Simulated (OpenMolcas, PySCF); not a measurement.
# The cost of calculations on CuH4O4

CuH4O4 has 9 atoms, and is taken here with a charge of −2 and with spin multiplicity 2. A run at the ωB97X-D3(BJ)/ma-def2-SVP level (127 basis functions) finished in 10 s in PySCF, on 1 thread of an Arm Neoverse V1.

Neighbour distances: Cu–O 1.87 Å, O–H 0.98 Å. Single point, run with PySCF 2.14.0 (with in-house routines). Settings: ma-def2-SVP (127 functions); unrestricted; density fitting; continuum solvent, dimethylsulfoxide. ωB97X-D3(BJ) took 10 s on 1 thread of an Arm Neoverse V1. Result: energy −1943.69199 hartree.

Another geometry was used too. Neighbour distances: Cu–O 1.91 to 1.92 Å, O–H 0.96 Å. Single point, computed with OpenMolcas 26.06. Settings: ANO-RCC-MB (42 functions); restricted open-shell; DKH2. HF result: energy −1954.74270 hartree.

Times are wall-clock times, each measured once on a host shared with other jobs, which makes it rough. Results belong to these settings; their convergence is not shown here.
